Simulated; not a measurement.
# What PBE and PBE0 cost for C2H8AuP

C2H8AuP has 12 atoms, and is taken here as neutral and with spin multiplicity 3, which need not be its ground state. A run at the PBE0-D4/def2-TZVP level (187 basis functions) needed 25 s, on 4 threads of an Arm Neoverse V2. Every run below took under a minute.

Neighbour distances include: Au–P 2.34 Å, C–P 1.84 Å, Au–H 1.61 Å, P–H 1.42 Å. Single points, run with an electronic-structure code. Settings: def2-TZVP (187 functions); unrestricted; no search from other starts; core potential. Hardware for each run: 4 threads of an Arm Neoverse V2.

| Method | Energy (hartree) | Wall time | Notes |
| --- | --- | --- | --- |
| PBE-D4 | −557.79798 | 7.5 s | started from an earlier run |
| r²SCAN-D4 | −558.00924 | 17 s | started from an earlier run |
| PBE0-D4 | −557.79656 | 25 s |  |

No ratio to PBE-D4 is drawn for r²SCAN-D4 or PBE0-D4, because of different settings or a start from an earlier run.

The PBE0-D4 run was launched with `dft run in.yaml --threads 4 --pin off --events-out ev --progress --plain --max-ram 3916MiB`.

Each time is the wall time of a single run on a shared host, where other jobs can slow it. The times of the program are those of a development build of December 2026. The results hold for the settings shown, and need not be converged.
